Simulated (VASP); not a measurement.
# Timings for NiF: PBE and PBE0

The system is a crystal of composition NiF. A run at the PBE0 level (2 atoms, 5×5×5 k mesh) needed 32 min in VASP, with 1 MPI rank on an Intel Xeon (Emerald Rapids).

Cell: 2 atoms, space group F-43m, edges of 3.302 Å, angles of 60°, 12.73 Å³ per atom. Single points with populations, run with VASP 6.6.1. Settings: plane waves to 520 eV with PAW (F, Ni); spin-polarised.

| Method | k mesh | Gap (eV) | Pressure (GPa) | Net moment (μB) | Wall time | Hardware | Notes |
| --- | --- | --- | --- | --- | --- | --- | --- |
| PBE | 10×10×10 | none | 7.3 | 1.16 | 58 s | 1 MPI rank, Intel Xeon Platinum 8488C (Sapphire Rapids) | also fields on a grid |
| PBE0 | 5×5×5 | none | 4.7 | 1.24 | 32 min | 1 MPI rank, Intel Xeon (Emerald Rapids) |  |

No ratio is drawn from the two times, since the runs differ in hardware and settings. The time of PBE0 includes a first step with PBE, which took 23 s.

Each step of the PBE0 run was launched with `mpirun -np 1 vasp_std > vasp.out`.

Each time is the wall time of a single run on a host shared with other jobs, which makes it rough. The 5×5×5 mesh is coarse, and a denser one would cost more. The results hold for the settings shown, and need not be converged.
